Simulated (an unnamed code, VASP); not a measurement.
Timings for W2Se3S: r²SCAN

The system is a crystal of composition W2Se3S. A relaxation of cell and atoms at the r²SCAN+rVV10 level (6 atoms, 6×6×6 k mesh) finished in 8.7 min in the unnamed code, on 2 threads of an Intel Xeon at 2.5 GHz (Skylake/Cascade Lake).

Starting cell: 6 atoms, space group R-3m, edges of 4.826 Å, angles of 82.4°, 18.28 Å³ per atom. Relaxation of cell and atoms, run with the unnamed code. Settings: plane waves to 500 eV with PAW; a 6×6×6 k mesh; no spin polarisation. r²SCAN+rVV10 took 8.7 min on 2 threads of an Intel Xeon at 2.5 GHz (Skylake/Cascade Lake). Result: relaxed volume 21.62 Å³/atom, no gap.

The cell is the same as at the start above. Single point with forces and stress, computed with VASP 6.6.1. Settings: plane waves to 500 eV with PAW (S, Se, W_sv); a 4×4×4 k mesh; no spin polarisation; PBEsol. Result: no gap, pressure 0.3 GPa, largest force 0.078 eV/Å.

The r²SCAN+rVV10 run was launched with:
    dft run input.yaml --threads 2 --pin off --max-ram 2211MiB --backend cpu --events-out ev --progress --plain --runs-dir out

Times are wall-clock times, each measured once on a shared host, where other jobs can slow it. The times of the unnamed code are those of a development build of December 2026. The results hold for the settings shown, and need not be converged.
